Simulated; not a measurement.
# CH5Si2: results and run times by method

CH5Si2 has 8 atoms, and is taken here with a charge of +1 and with spin multiplicity 1. A run at the CCSD(T)/def2-TZVP level (135 basis functions) needed 22 s, on 1 thread of an Intel Xeon at 2.5 GHz (Skylake/Cascade Lake).

Neighbour distances: Si–Si 2.63 Å, Si–C 1.86 to 1.90 Å, Si–H 1.48 to 1.66 Å, C–H 1.11 Å. Single points, computed with an electronic-structure code. Each one ran with 1 thread of an Intel Xeon at 2.5 GHz (Skylake/Cascade Lake).

| Method | Basis | Energy (hartree) | Correlation energy (hartree) | HOMO–LUMO gap (eV) | Wall time | Notes |
| --- | --- | --- | --- | --- | --- | --- |
| PBE0 | def2-TZVPD (168 functions) | −619.49945 | – | 4.37 | 12 s | also forces |
| CCSD(T) | def2-TZVP (135 functions) | −618.79419 | −0.42987 | – | 22 s | 11 frozen orbitals |

No cost ratio is given, since the runs differ in settings.

The CCSD(T)/def2-TZVP run was launched with `dft run input.yaml --threads 1 --pin off --max-ram 2610MiB --events-out events.jsonl --progress --plain --runs-dir runs`.

Each time is the wall time of a single run on a shared host, where other jobs can slow it. The times of the program are those of a development build of December 2026. Unless noted, its times include a search for a lower state from other starts. The results hold for the settings shown, and need not be converged.
